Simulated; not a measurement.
What HF and r²SCAN cost for CH5LiSSi

CH5LiSSi has 9 atoms, and is taken here as neutral and with spin multiplicity 1. A run at the r²SCAN-D4/def2-SVP level (84 basis functions) took 1.7 s, on 2 threads of an Arm Neoverse V1.

Neighbour distances include: Si–S 1.98 Å, Si–C 1.89 Å, Li–S 2.49 Å, Li–Si 2.84 Å. Single points, computed with an electronic-structure code. Each one ran with 2 threads of an Arm Neoverse V1.

Method     Basis                    Energy (hartree)  Wall time  Notes
r²SCAN-D4  def2-SVP (84 functions)  −735.96022        1.7 s      no search from other starts
HF         STO-3G (33 functions)    −726.42756        0.12 s

No cost ratio is given, since the runs differ in settings.

The r²SCAN-D4/def2-SVP run was launched with:
    dft run input.yaml --threads 2 --pin off --max-ram 4350MiB --events-out events.jsonl --progress --plain --runs-dir runs

Each time is the wall time of a single run on a shared host, where other jobs can slow it. The program was a development build of December 2026, and later builds may differ in speed. Unless noted, its times include a search for a lower state from other starts. The results hold for the settings shown, and need not be converged.
